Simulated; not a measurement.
# Timings for CH3Si2: PBE, CCSD(T) and more

CH3Si2 has 6 atoms, and is taken here with a charge of −1 and with spin multiplicity 1. A run at the CCSD(T)/def2-TZVPPD level (184 basis functions) finished in 24 s, on 2 threads of an Arm Neoverse V2.

Neighbour distances: Si–C 1.65 to 1.78 Å, Si–H 1.51 Å. Single points, computed with an electronic-structure code. Settings: def2-TZVPPD (184 functions). Each one ran with 2 threads of an Arm Neoverse V2.

| Method | Energy (hartree) | Correlation energy (hartree) | HOMO–LUMO gap (eV) | Wall time | Notes |
| --- | --- | --- | --- | --- | --- |
| PBE-D4 | −618.54324 | – | – | 1.8 s |  |
| r²SCAN-D4 | −618.81161 | – | – | 4.0 s |  |
| B3LYP-D4 | −618.94594 | – | – | 3.0 s |  |
| PBE0-D4 | −618.59530 | – | 4.83 | 2.8 s |  |
| ωB97M-V | −618.82669 | – | – | 8.5 s |  |
| CCSD(T) | −617.91062 | −0.46408 | – | 24 s | 11 frozen orbitals |

At the same numerical settings on the same kind of machine, r²SCAN-D4 took about 2.2 times as long as PBE-D4, ωB97M-V about 4.7 times and CCSD(T) about 13 times.

The CCSD(T) run was launched with `dft run in.yaml --threads 2 --pin off --events-out ev --progress --plain --max-ram 4352MiB`.

Times are wall-clock times, each measured once on a shared host, where other jobs can slow it. The program was a development build of December 2026, and later builds may differ in speed. Unless noted, its times include a search for a lower state from other starts. Results belong to these settings; their convergence is not shown here.
